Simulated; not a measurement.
# Timings for C3H8BF: revPBE and B2PLYP

C3H8BF has 13 atoms, and is taken here with a charge of −1 and with spin multiplicity 2. A run at the B2PLYP/def2-TZVPD level (260 basis functions) took 56 s, on 4 threads of an Arm Neoverse V1. Every run below took under a minute.

Neighbour distances: C–F 1.39 Å, B–C 1.56 to 1.57 Å, C–H 1.09 to 1.10 Å. Single point, run with an electronic-structure code. Settings: STO-3G (33 functions); unrestricted. revPBE took 0.65 s on 4 threads of an Arm Neoverse V1. Result: energy −240.40148 hartree.

Another geometry was used too. Neighbour distances: C–F 1.34 Å, B–C 1.50 Å, C–H 1.05 to 1.06 Å. The geometry need not be a minimum. Single point with forces, run with an electronic-structure code. Settings: def2-TZVPD (260 functions); unrestricted; no search from other starts. B2PLYP (5 frozen orbitals) took 56 s on 4 threads of an Arm Neoverse V1. Result: energy −243.67625 hartree.

The B2PLYP/def2-TZVPD run was launched with `dft run in.yaml --threads 4 --pin off --events-out ev --progress --plain --max-ram 10444MiB`.

Times are wall-clock times, each measured once on a host shared with other jobs, which makes it rough. The program was a development build of December 2026, and later builds may differ in speed. Unless noted, its times include a search for a lower state from other starts. The results hold for the settings shown, and need not be converged.
